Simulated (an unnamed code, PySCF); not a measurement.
# What r²SCAN and CCSD(T) cost for CH7BrOSi2

CH7BrOSi2 (SMILES C[SiH2]O[SiH2]Br) has 12 atoms, and is taken here as neutral and with spin multiplicity 1. A run at the CCSD(T)/def2-SVP level (131 basis functions) needed 16 s in the unnamed code, on 4 threads of an Arm Neoverse V1.

Neighbour distances include: Si–Br 2.25 Å, Si–O 1.64 to 1.68 Å, Si–C 1.87 Å, Si–H 1.48 to 1.49 Å. Single points, computed with the unnamed code. Hardware for each run: 4 threads of an Arm Neoverse V1.
- MP2 (def2-TZVPP, 292 functions; 21 frozen orbitals): 6.3 s; energy −3268.25801 hartree, correlation energy −0.93272 hartree
- CCSD(T) (def2-SVP, 131 functions; 21 frozen orbitals): 16 s; energy −3267.47680 hartree, correlation energy −0.82318 hartree

No cost ratio is given, since the runs differ in settings.

Another geometry was used too. Neighbour distances include: Si–Br 2.20 Å, Si–O 1.60 to 1.64 Å, Si–C 1.89 Å, Si–H 1.45 to 1.46 Å. TDDFT calculation with polarisability, run with PySCF 2.14.0 (with in-house routines). Settings: def2-SVPD (188 functions); density fitting; PBE0 (6 singlets and 2 triplets). Result: lowest singlet excitation 7.01 eV, HOMO–LUMO gap 8.28 eV.

Neighbour distances include: Si–Br 2.20 Å, Si–O 1.60 to 1.64 Å, Si–C 1.89 Å, Si–H 1.45 to 1.46 Å. Single point, run with the unnamed code. Settings: def2-SVP (131 functions); no search from other starts. r²SCAN-D4 took 1.9 s on 4 threads of an Arm Neoverse V1. Result: energy −3270.10696 hartree.

The CCSD(T)/def2-SVP run was launched with `dft run input.yaml --threads 4 --pin off --max-ram 7830MiB --events-out events.jsonl --progress --plain --runs-dir runs`.

Each time is the wall time of a single run on a host shared with other jobs, which makes it rough. The times of the unnamed code are those of a development build of December 2026. Unless noted, its times include a search for a lower state from other starts. The results hold for the settings shown, and need not be converged.
